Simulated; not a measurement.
# What r²SCAN and CCSD(T) cost for In2SiNH2F

In2SiNH2F has 7 atoms, and is taken here as neutral and with spin multiplicity 1. A run at the CCSD(T)/def2-SVP level (108 basis functions) took 11 s, on 2 threads of an Intel Xeon 6975P-C (Granite Rapids).

Neighbour distances: In–F 2.20 Å, In–N 2.32 Å, Si–N 1.61 Å, Si–H 1.50 Å. Single points, computed with an electronic-structure code. Settings: core potential. Hardware for each run: 2 threads of an Intel Xeon 6975P-C (Granite Rapids).

| Method | Basis | Energy (hartree) | Correlation energy (hartree) | Wall time | Notes |
| --- | --- | --- | --- | --- | --- |
| MP2 | def2-TZVPP (232 functions) | −823.70766 | −1.13158 | 6.3 s | 15 frozen orbitals |
| CCSD(T) | def2-SVP (108 functions) | −822.92564 | −0.65406 | 11 s | 15 frozen orbitals |

No ratio is drawn from the two times, since the runs differ in settings.

Another geometry was used too. Neighbour distances: In–F 2.41 Å, In–N 2.46 Å, Si–N 1.61 Å, Si–H 1.48 Å. Single point, run with an electronic-structure code. Settings: def2-SVP (108 functions); no search from other starts; core potential. r²SCAN-D4 took 1.4 s on 2 threads of an Intel Xeon 6975P-C (Granite Rapids). Result: energy −825.46316 hartree, HOMO–LUMO gap 2.76 eV.

The CCSD(T)/def2-SVP run was launched with `dft run input.yaml --threads 2 --pin off --max-ram 4350MiB --events-out events.jsonl --progress --plain --runs-dir runs`.

Times are wall-clock times, each measured once on a host shared with other jobs, which makes it rough. The program was a development build of December 2026, and later builds may differ in speed. Unless noted, its times include a search for a lower state from other starts. Results belong to these settings; their convergence is not shown here.
